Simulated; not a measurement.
# How long does HSE06 take for CaSiP2?

The system is a crystal of composition CaSiP2. A run at the HSE06 level (4 atoms, 4×4×2 k mesh) needed 20 s, on 4 threads of an Arm Neoverse N1. Every run below took under a minute.

Cell: 4 atoms, space group P-4m2, edges of 3.785, 3.785 and 6.635 Å, angles of 90°, 23.76 Å³ per atom. Single points with forces and stress, run with an electronic-structure code. Settings: no spin polarisation. Each one ran with 4 threads of an Arm Neoverse N1.

| Method | Basis | k mesh | Gap (eV) | Pressure (GPa) | Largest force (eV/Å) | Wall time |
| --- | --- | --- | --- | --- | --- | --- |
| r²SCAN | PAW, 500 eV | 6×6×4 | 0.14 | 0.0 | 0.004 | 6.3 s |
| HSE06 | PAW, 420 eV | 4×4×2 | 0.65 | 0.0 | 0.076 | 20 s |

No cost ratio is given, since the runs differ in settings.

The HSE06 run was launched with `dft run input.yaml --threads 4 --pin off --max-ram 3686MiB --backend cpu --events-out ev --progress --plain --runs-dir out`.

Each time is the wall time of a single run on a shared host, where other jobs can slow it. The program was a development build of December 2026, and later builds may differ in speed. Gaps are read on the k mesh, which can miss the band edges. Results belong to these settings; their convergence is not shown here.
